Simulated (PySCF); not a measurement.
# C5H9F3O at 3 levels of theory: results, times and hardware

C5H9F3O (SMILES CCC(C)(O)C(F)(F)F) has 18 atoms, and is taken here as neutral and with spin multiplicity 1. An NMR calculation at the PBE0/pcSseg-1 level (198 basis functions) needed 49 s in PySCF, on 1 thread of an Arm Neoverse N1.

Neighbour distances include: C–F 1.34 to 1.35 Å, C–O 1.41 Å, C–C 1.52 to 1.55 Å, O–H 0.97 Å. NMR calculations, run with PySCF 2.14.0 (with in-house routines). Settings: density fitting. Each one ran with 1 thread of an Arm Neoverse N1.
- LDA (pcSseg-1, 198 functions): 40 s; mean C shielding 125.2 ppm, mean H shielding 30.00 ppm, HOMO–LUMO gap 6.95 eV
- OLYP (6-31G, 99 functions; continuum solvent, methanol; also field gradients): 22 s; mean C shielding 142.0 ppm, mean H shielding 31.66 ppm, HOMO–LUMO gap 7.69 eV
- PBE0 (pcSseg-1, 198 functions): 49 s; mean C shielding 132.3 ppm, mean H shielding 30.43 ppm, HOMO–LUMO gap 9.59 eV

No ratio to LDA/pcSseg-1 is drawn for PBE0/pcSseg-1, since the runs differ in settings.

Each time is the wall time of a single run on a shared host, where other jobs can slow it. The results hold for the settings shown, and need not be converged.
